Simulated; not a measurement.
# How long does r²SCAN take for Ta2PdS4?

The system is a crystal of composition Ta2PdS4. A run at the r²SCAN level (7 atoms, 12×12×2 k mesh) took 71 s, on 1 thread of an Arm Neoverse N1. Every run below took under five minutes.

Cell: 7 atoms, space group P-6m2, edges of 3.331, 3.331 and 14.779 Å, angles of 90°, 90° and 120°, 20.29 Å³ per atom. Single points with forces and stress, computed with an electronic-structure code. Settings: no spin polarisation. Each one ran with 1 thread of an Arm Neoverse N1.

| Method | Basis | k mesh | Gap (eV) | Pressure (GPa) | Largest force (eV/Å) | Wall time |
| --- | --- | --- | --- | --- | --- | --- |
| PBE | PAW, 420 eV | 6×6×2 | none | 0.0 | 0.034 | 11 s |
| r²SCAN | PAW, 500 eV | 12×12×2 | none | −1.5 | 0.255 | 71 s |

No ratio is drawn from the two times, since the runs differ in settings.

The r²SCAN run was launched with `dft run input.yaml --threads 1 --pin off --max-ram 2560MiB --backend cpu --events-out ev --progress --plain --runs-dir out`.

Each time is the wall time of a single run on a host shared with other jobs, which makes it rough. The program was a development build of December 2026, and later builds may differ in speed. Results belong to these settings; their convergence is not shown here.
